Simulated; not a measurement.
# The cost of calculations on KBaYB2O6

The system is a crystal of composition KBaYB2O6. A run at the r²SCAN level (11 atoms, 5×5×5 k mesh) finished in 1.7 min, on 1 thread of an Intel Xeon Platinum 8488C (Sapphire Rapids). Every run below took under ten minutes.

Cell: 11 atoms, space group R3m, edges of 6.832 Å, angles of 47.2°, 14.29 Å³ per atom. Single points with forces, stress, populations and field gradients, run with an electronic-structure code. Settings: a 5×5×5 k mesh. Hardware for each run: 1 thread of an Intel Xeon Platinum 8488C (Sapphire Rapids).

| Method | Basis | Gap (eV) | Pressure (GPa) | Largest force (eV/Å) | Wall time | Notes |
| --- | --- | --- | --- | --- | --- | --- |
| PBE+SOC | fully relativistic PAW, 420 eV | 3.94 | −0.9 | 0.082 | 5.2 min | noncollinear spin; also fields on a grid |
| r²SCAN | PAW, 500 eV | 4.52 | −3.7 | 0.276 | 1.7 min | no spin polarisation |

No cost ratio is given, since the runs differ in settings. A busy host probably lengthened the run of r²SCAN.

The r²SCAN run was launched with `dft run input.yaml --threads 1 --pin off --max-ram 2560MiB --backend cpu --events-out ev --progress --plain --runs-dir out`.

Times are wall-clock times, each measured once on a host shared with other jobs, which makes it rough. The times of the program are those of a development build of December 2026. With spin, its times can include a search for a lower state. Gaps are read on the k mesh, which can miss the band edges. Results belong to these settings; their convergence is not shown here.
